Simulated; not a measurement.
# P3NH5F: results and run times by method

P3NH5F (SMILES FPN[PH]#[PH2]) has 10 atoms, and is taken here as neutral and with spin multiplicity 1. A run at the r²SCAN-D4/def2-SVP level (107 basis functions) finished in 1.0 s, on 2 threads of an Intel Xeon 6975P-C (Granite Rapids). Every run below took under ten seconds.

Neighbour distances include: P–P 2.16 Å, P–F 1.65 Å, P–N 1.68 to 1.73 Å, P–H 1.39 to 1.41 Å. Single points, run with an electronic-structure code. Hardware for each run: 2 threads of an Intel Xeon 6975P-C (Granite Rapids).

| Method | Basis | Energy (hartree) | HOMO–LUMO gap (eV) | Wall time | Notes |
| --- | --- | --- | --- | --- | --- |
| r²SCAN-D4 | def2-SVP (107 functions) | −1181.08600 | 5.16 | 1.0 s | no search from other starts |
| HF | STO-3G (42 functions) | −1165.42685 | – | 0.14 s |  |

No ratio is drawn from the two times, since the runs differ in settings.

The r²SCAN-D4/def2-SVP run was launched with `dft run input.yaml --threads 2 --pin off --max-ram 4350MiB --events-out events.jsonl --progress --plain --runs-dir runs`.

Times are wall-clock times, each measured once on a shared host, where other jobs can slow it. The program was a development build of December 2026, and later builds may differ in speed. Unless noted, its times include a search for a lower state from other starts. Results belong to these settings; their convergence is not shown here.
